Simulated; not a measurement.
# C5HO at 7 levels of theory: results, times and hardware

C5HO (SMILES C#CC#C[C]=O) has 7 atoms, and is taken here as neutral and with spin multiplicity 2. A geometry optimisation at the MP2/def2-TZVPP level (200 basis functions) finished in 5.9 min, on 2 threads of an AMD EPYC (Zen 3).

Neighbour distances at the start: C–O 1.19 Å, C–C 1.25 to 1.33 Å, C–H 1.08 Å. Geometry optimisations, computed with an electronic-structure code. Settings: unrestricted.

| Method | Basis | Energy (hartree) | Dipole (D) | Wall time | Hardware | Notes |
| --- | --- | --- | --- | --- | --- | --- |
| PBE-D4 | def2-SVP (89 functions) | −265.68327 | 2.30 | 11 s | 2 threads, AMD EPYC (Zen 3) |  |
| r²SCAN-D4 | def2-TZVPP (200 functions) | −266.13719 | 2.60 | 60 s | 4 threads, Arm Neoverse N1 |  |
| HF | 6-31G* (92 functions) | −264.61490 | 3.18 | 26 s | 2 threads, AMD EPYC (Zen 3) |  |
| B3LYP-D4 | def2-TZVPP (200 functions) | −266.29146 | 2.52 | 45 s | 4 threads, Arm Neoverse N1 |  |
| PBE0-D4 | def2-TZVPP (200 functions) | −265.96374 | 2.48 | 30 s | 4 threads, Arm Neoverse V1 |  |
| B2PLYP | def2-TZVPP (200 functions) | −266.06724 | – | 2.0 min | 4 threads, Arm Neoverse V2 | 6 frozen orbitals |

No ratio to PBE-D4/def2-SVP is drawn for the higher levels, since the runs differ in hardware and settings. ⟨S²⟩ of the unrestricted determinant reaches 1.70, against 0.75 for a pure spin state.

Neighbour distances at the start: C–O 1.17 Å, C–C 1.22 to 1.32 Å, C–H 1.06 Å. Geometry optimisation, run with an electronic-structure code. Settings: def2-TZVPP (200 functions); unrestricted. MP2 (6 frozen orbitals) took 5.9 min on 2 threads of an AMD EPYC (Zen 3). Result: energy −265.60787 hartree, correlation energy −0.90137 hartree.

⟨S²⟩ of the unrestricted determinant reaches 1.16, against 0.75 for a pure spin state.

The MP2/def2-TZVPP run was launched with `dft run input.yaml --threads 2 --pin off --max-ram 5120MiB --backend cpu --events-out ev --progress --plain --runs-dir out`.

Each time is the wall time of a single run on a shared host, where other jobs can slow it. The program was a development build of December 2026, and later builds may differ in speed. Unless noted, its times include a search for a lower state from other starts. Results belong to these settings; their convergence is not shown here.
